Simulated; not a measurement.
# How long does PBE0 take for C27H18N2S6?

C27H18N2S6 (SMILES CN(C)c1ccc(-c2ccc(-c3ccc(-c4ccc(-c5ccc(-c6ccc(C#N)s6)s5)s4)s3)s2)s1) has 53 atoms, and is taken here as neutral and with spin multiplicity 1. A run at the PBE0-D4/def2-SVP level (604 basis functions) finished in 4.4 s, on one NVIDIA H100 GPU and 2 threads of an AMD EPYC 7R13 (Zen 3), building on an earlier run.

Neighbour distances: C–S 1.75 to 1.77 Å, C–N 1.18 to 1.45 Å, C–C 1.39 to 1.44 Å, C–H 1.10 to 1.12 Å. Single points, computed with an electronic-structure code. Settings: def2-SVP (604 functions); no search from other starts; density fitting; started from an earlier run. Hardware for each run: one NVIDIA H100 GPU and 2 threads of an AMD EPYC 7R13 (Zen 3).

| Method | Energy (hartree) | HOMO–LUMO gap (eV) | Dipole (D) | Wall time | Notes |
| --- | --- | --- | --- | --- | --- |
| PBE-D4 | −3534.42669 | 1.18 | 14.13 | 5.5 s | also forces |
| r²SCAN-D4 | −3535.98519 | 1.28 | 14.49 | 7.0 s | also forces |
| PBE0-D4 | −3534.66838 | 2.34 | – | 4.4 s |  |

No ratio to PBE-D4 is drawn for r²SCAN-D4 or PBE0-D4, because of different settings or a start from an earlier run.

The PBE0-D4 run was launched with `dft run in.yaml --threads 2 --pin off --events-out ev --progress --plain --max-ram 31744MiB --backend cuda --devices 0, --max-vram 18GiB`.

Times are wall-clock times, each measured once on a shared host, where other jobs can slow it. Other jobs may have used the GPU too. The times of the program are those of a development build of December 2026. The results hold for the settings shown, and need not be converged.
